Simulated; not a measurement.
# CH5NSSi at 2 levels of theory: results, times and hardware

CH5NSSi has 9 atoms, and is taken here with a charge of −1 and with spin multiplicity 2. A run at the ωB97X-V/aug-cc-pVTZ level (307 basis functions) took 4.9 min, on 2 threads of an Arm Neoverse V1. Every run below took under ten minutes.

Neighbour distances include: C–S 1.64 Å, Si–C 1.89 Å, C–N 1.33 Å, Si–H 1.48 to 1.49 Å. Single points, computed with an electronic-structure code. Settings: restricted open-shell. Each run used 2 threads of an Arm Neoverse V1.

| Method | Basis | Energy (hartree) | Wall time |
| --- | --- | --- | --- |
| B97 | def2-TZVPP (216 functions) | −783.46152 | 20 s |
| ωB97X-V | aug-cc-pVTZ (307 functions) | −783.45866 | 4.9 min |

No ratio is drawn from the two times, since the runs differ in settings.

The ωB97X-V/aug-cc-pVTZ run was launched with `dft run in.yaml --threads 2 --pin off --events-out ev --progress --plain --max-ram 4352MiB`.

Each time is the wall time of a single run on a host shared with other jobs, which makes it rough. The program was a development build of December 2026, and later builds may differ in speed. Unless noted, its times include a search for a lower state from other starts. The results hold for the settings shown, and need not be converged.
